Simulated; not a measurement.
# CH4BFO: results and run times by method

CH4BFO has 8 atoms, and is taken here with a charge of −1 and with spin multiplicity 2. A run at the B3LYP/def2-TZVP level (148 basis functions) finished in 5.7 s, on 1 thread of an Arm Neoverse V1. Every run below took under ten seconds.

Neighbour distances include: C–O 1.45 Å, B–F 1.42 Å, B–C 1.59 Å, O–H 0.97 Å. Single points, computed with an electronic-structure code. Settings: def2-TZVP (148 functions); unrestricted. Each one ran with 1 thread of an Arm Neoverse V1.
- PBE: 5.4 s; energy −240.26686 hartree
- HF: 2.3 s; energy −239.26461 hartree
- B3LYP: 5.7 s; energy −240.54838 hartree

No ratio to PBE is drawn for B3LYP, because of searches for a lower state.

The B3LYP run was launched with `dft run in.yaml --threads 1 --pin off --max-ram 3480MiB --events-out events.jsonl --progress --plain --runs-dir runs`.

Times are wall-clock times, each measured once on a shared host, where other jobs can slow it. The program was a development build of December 2026, and later builds may differ in speed. Unless noted, its times include a search for a lower state from other starts. Results belong to these settings; their convergence is not shown here.
